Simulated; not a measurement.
The cost of calculations on C5H7NSi2

C5H7NSi2 (SMILES N#C[SiH]1C=CC=C1[SiH3]) has 15 atoms, and is taken here as neutral and with spin multiplicity 1. A run at the CCSD(T)/def2-SVP level (155 basis functions) took 51 s, on 2 threads of an Intel Xeon at 2.7 GHz. Every run below took under a minute.

Neighbour distances include: Si–C 1.86 to 1.88 Å, C–N 1.16 Å, C–C 1.35 to 1.49 Å, Si–H 1.49 Å. Single points, computed with an electronic-structure code. Hardware for each run: 2 threads of an Intel Xeon at 2.7 GHz.

Method   Basis                       Energy (hartree)  Correlation energy (hartree)  Wall time  Notes
MP2      def2-TZVPP (368 functions)  −827.01680        −1.19748                      27 s       16 frozen orbitals
CCSD(T)  def2-SVP (155 functions)    −826.42536        −1.09096                      51 s       16 frozen orbitals

No cost ratio is given, since the runs differ in settings.

Another geometry was used too. Neighbour distances include: Si–C 1.87 to 1.90 Å, C–N 1.15 Å, C–C 1.34 to 1.45 Å, Si–H 1.46 to 1.47 Å. Single point, computed with an electronic-structure code. Settings: def2-SVP (155 functions); no search from other starts. r²SCAN-D4 took 2.9 s on 2 threads of an Intel Xeon at 2.7 GHz. Result: energy −827.86602 hartree, HOMO–LUMO gap 3.37 eV.

The CCSD(T)/def2-SVP run was launched with:
    dft run input.yaml --threads 2 --pin off --max-ram 5220MiB --events-out events.jsonl --progress --plain --runs-dir runs

Each time is the wall time of a single run on a shared host, where other jobs can slow it. The times of the program are those of a development build of December 2026. Unless noted, its times include a search for a lower state from other starts. Results belong to these settings; their convergence is not shown here.
